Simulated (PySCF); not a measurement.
# The cost of calculations on ZnH2

The system is ZnH2 in a periodic box. A run at the G₀W₀@PBE0 level (3 atoms, 1×1×1 k mesh) finished in 9.6 s in PySCF, on 2 threads of an Intel Xeon at 2.7 GHz, building on an earlier run. Every run below took under ten seconds.

Cell: 3 atoms, edges of 11.000, 12.000 and 10.000 Å, angles of 90°. Single points, run with PySCF 2.14.0. Settings: Gaussian basis def2-svp (all-electron); a 1×1×1 k mesh; no spin polarisation; integrals read from an earlier run. Hardware for each run: 2 threads of an Intel Xeon at 2.7 GHz.
- RPA@PBE (5 frozen bands; time includes a second solve with a finite-size correction): 8.0 s; correlation energy −4.575 eV/atom
- G₀W₀@PBE0 (5 frozen bands): 9.6 s; gap 13.13 eV

No cost ratio is given, because of a start from an earlier run. The 13.13 eV of G₀W₀@PBE0 is a quasiparticle gap; its starting point has 8.97 eV.

The G₀W₀@PBE0 run was launched with `OMP_NUM_THREADS=2 python -u run.py > log`.

Each time is the wall time of a single run on a host shared with other jobs, which makes it rough. Gaps lie between the cell's highest filled and lowest empty level on the k mesh. Results belong to these settings; their convergence is not shown here.
